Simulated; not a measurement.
C2H6N2O: results and run times by method

C2H6N2O (SMILES NC1NCO1) has 11 atoms, and is taken here as neutral and with spin multiplicity 1. A run at the CCSD(T)/def2-TZVPP level (239 basis functions) needed 2.0 min, on 4 threads of an Arm Neoverse V1. Every run below took under five minutes.

Neighbour distances: C–O 1.43 Å, C–N 1.40 to 1.48 Å, N–H 1.01 Å, C–H 1.10 Å. Single points, computed with an electronic-structure code. Each run used 4 threads of an Arm Neoverse V1.

Method     Basis                       Energy (hartree)  Correlation energy (hartree)  HOMO–LUMO gap (eV)  Dipole (D)  Wall time  Notes
PBE-D4     def2-TZVPP (239 functions)  −264.31045        –                             5.50                2.30        2.2 s      also forces
r²SCAN-D4  def2-TZVPP (239 functions)  −264.46890        –                             6.55                2.35        4.0 s      also forces
B3LYP-D4   def2-TZVPP (239 functions)  −264.62635        –                             7.23                2.35        3.6 s      also forces
PBE0-D4    def2-TZVPP (239 functions)  −264.32215        –                             7.81                –           2.3 s
ωB97X-V    def2-TZVPP (239 functions)  −264.53432        –                             12.15               –           6.5 s
B2PLYP     def2-TZVPP (239 functions)  −264.40594        –                             –                   –           4.4 s      5 frozen orbitals
MP2        def2-QZVPP (465 functions)  −264.11784        −1.05616                      –                   –           20 s       5 frozen orbitals
CCSD(T)    def2-TZVPP (239 functions)  −264.10376        −1.05445                      –                   –           2.0 min    5 frozen orbitals

With matching settings and hardware, r²SCAN-D4/def2-TZVPP took about 1.8 times as long as PBE-D4/def2-TZVPP, and B3LYP-D4/def2-TZVPP about 1.6 times. No ratio to PBE-D4/def2-TZVPP is drawn for the other higher levels, since the runs differ in settings.

The CCSD(T)/def2-TZVPP run was launched with:
    dft run in.yaml --threads 4 --pin off --events-out ev --progress --plain --max-ram 10444MiB

Times are wall-clock times, each measured once on a shared host, where other jobs can slow it. The program was a development build of December 2026, and later builds may differ in speed. Unless noted, its times include a search for a lower state from other starts. The results hold for the settings shown, and need not be converged.
